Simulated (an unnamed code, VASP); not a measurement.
# The cost of calculations on MgB9N9

The system is a slab of composition MgB9N9. A relaxation of the atoms at the r²SCAN level (19 atoms, 2×2×1 k mesh) finished in 4.3 min in the unnamed code, on 2 threads of an Intel Xeon Platinum 8259CL (Cascade Lake).

Starting cell: 19 atoms, edges of 7.530, 7.530 and 13.000 Å, angles of 90°, 90° and 120°. Relaxation of the atoms, run with the unnamed code. Settings: plane waves to 500 eV with PAW; a 2×2×1 k mesh; no spin polarisation. r²SCAN took 4.3 min on 2 threads of an Intel Xeon Platinum 8259CL (Cascade Lake). Result: gap 3.12 eV.

Starting cell: 19 atoms, edges of 7.530, 7.530 and 13.000 Å, angles of 90°, 90° and 120°. Its atoms' positions may differ from those above. Relaxation of the atoms, run with VASP 6.6.1. Settings: plane waves to 520 eV with PAW (B, Mg, N); a 2×2×1 k mesh; no spin polarisation; PBE. Result: gap 2.90 eV.

The r²SCAN run was launched with `dft run input.yaml --threads 2 --pin off --max-ram 5120MiB --backend cpu --events-out ev --progress --plain --runs-dir out`.

Each time is the wall time of a single run on a shared host, where other jobs can slow it. The times of the unnamed code are those of a development build of December 2026. Gaps lie between the cell's highest filled and lowest empty level on the k mesh. Results belong to these settings; their convergence is not shown here.
